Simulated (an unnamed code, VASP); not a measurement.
# AuZnF3 at 2 levels of theory: results, times and hardware

The system is a crystal of composition AuZnF3. A run at the r²SCAN+SOC level (5 atoms, 7×7×7 k mesh) took 6.7 min in VASP, with 1 MPI rank on an Intel Xeon Platinum 8488C (Sapphire Rapids).

Starting cell: 5 atoms, space group Pm-3m, edges of 3.999 Å, angles of 90°, 12.79 Å³ per atom. Relaxation of cell and atoms, computed with the unnamed code. Settings: plane waves to 420 eV with PAW; a 4×4×4 k mesh; no spin polarisation; PBE. Result: relaxed volume 17.09 Å³/atom, no gap.

Another cell: 5 atoms, space group Pm-3m, edges of 3.855 Å, angles of 90°, 11.46 Å³ per atom. Single point with populations, run with VASP 6.6.1. Settings: plane waves to 660 eV with PAW (Au, F, Zn); a 7×7×7 k mesh; noncollinear spin. r²SCAN+SOC took 6.7 min with 1 MPI rank on an Intel Xeon Platinum 8488C (Sapphire Rapids). Result: pressure 15.3 GPa.

The time of r²SCAN+SOC includes a first step with PBE, which took 1.7 min.

Each step of the r²SCAN+SOC run was launched with `mpirun -np 1 vasp_ncl > vasp.out`.

Each time is the wall time of a single run on a host shared with other jobs, which makes it rough. Results belong to these settings; their convergence is not shown here.
